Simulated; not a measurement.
# Cd5Te3Se2: results and run times by method

The system is a crystal of composition Cd5Te3Se2. A run at the r²SCAN level (10 atoms, 12×12×12 k mesh) finished in 14 min, on 4 threads of an Intel Xeon Platinum 8488C (Sapphire Rapids).

Cell: 10 atoms, space group I-4m2, edges of 16.386 Å, angles of 164°, 164° and 22.7°, 33.51 Å³ per atom. Single points with forces and stress, computed with an electronic-structure code. Settings: no spin polarisation.
- PBE (plane waves to 420 eV with PAW; 6×6×6 mesh): 37 s on 4 threads of an Intel Xeon Platinum 8259CL (Cascade Lake); gap 0.43 eV, pressure 0.0 GPa, largest force 0.004 eV/Å
- r²SCAN (plane waves to 500 eV with PAW; 12×12×12 mesh; also bands on a path, DOS, Bader charges, populations and fields on a grid): 14 min on 4 threads of an Intel Xeon Platinum 8488C (Sapphire Rapids); gap 0.90 eV, pressure −1.2 GPa, largest force 0.017 eV/Å

No cost ratio is given, since the runs differ in hardware and settings.

The r²SCAN run was launched with `dft run input.yaml --threads 4 --pin off --max-ram 8192MiB --backend cpu --events-out ev --progress --plain --runs-dir out`.

Each time is the wall time of a single run on a shared host, where other jobs can slow it. The times of the program are those of a development build of December 2026. Gaps are read on the k mesh, which can miss the band edges. Results belong to these settings; their convergence is not shown here.
